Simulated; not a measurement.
# C6H9Br: results and run times by method

C6H9Br (SMILES C=CC1CCC1Br) has 16 atoms, and is taken here as neutral and with spin multiplicity 1. A run at the CCSD(T)/def2-SVP level (161 basis functions) took 3.5 min, on 2 threads of an Intel Xeon at 2.5 GHz (Skylake/Cascade Lake). Every run below took under five minutes.

Neighbour distances: C–Br 1.96 Å, C–C 1.34 to 1.56 Å, C–H 1.10 to 1.11 Å. Single points, computed with an electronic-structure code. Each run used 2 threads of an Intel Xeon at 2.5 GHz (Skylake/Cascade Lake).

| Method | Basis | Energy (hartree) | Correlation energy (hartree) | Wall time | Notes |
| --- | --- | --- | --- | --- | --- |
| MP2 | def2-TZVPP (360 functions) | −2806.17488 | −1.27713 | 81 s | 15 frozen orbitals |
| CCSD(T) | def2-SVP (161 functions) | −2805.48600 | −1.15635 | 3.5 min | 15 frozen orbitals |

No cost ratio is given, since the runs differ in settings.

Another geometry was used too. Neighbour distances: C–Br 1.96 Å, C–C 1.32 to 1.55 Å, C–H 1.08 to 1.09 Å. Single point, computed with an electronic-structure code. Settings: def2-SVP (161 functions); no search from other starts. r²SCAN-D4 took 8.1 s on 2 threads of an Intel Xeon at 2.5 GHz (Skylake/Cascade Lake). Result: energy −2807.52579 hartree, HOMO–LUMO gap 5.95 eV.

The CCSD(T)/def2-SVP run was launched with `dft run input.yaml --threads 2 --pin off --max-ram 5220MiB --events-out events.jsonl --progress --plain --runs-dir runs`.

Each time is the wall time of a single run on a host shared with other jobs, which makes it rough. The program was a development build of December 2026, and later builds may differ in speed. Unless noted, its times include a search for a lower state from other starts. Results belong to these settings; their convergence is not shown here.
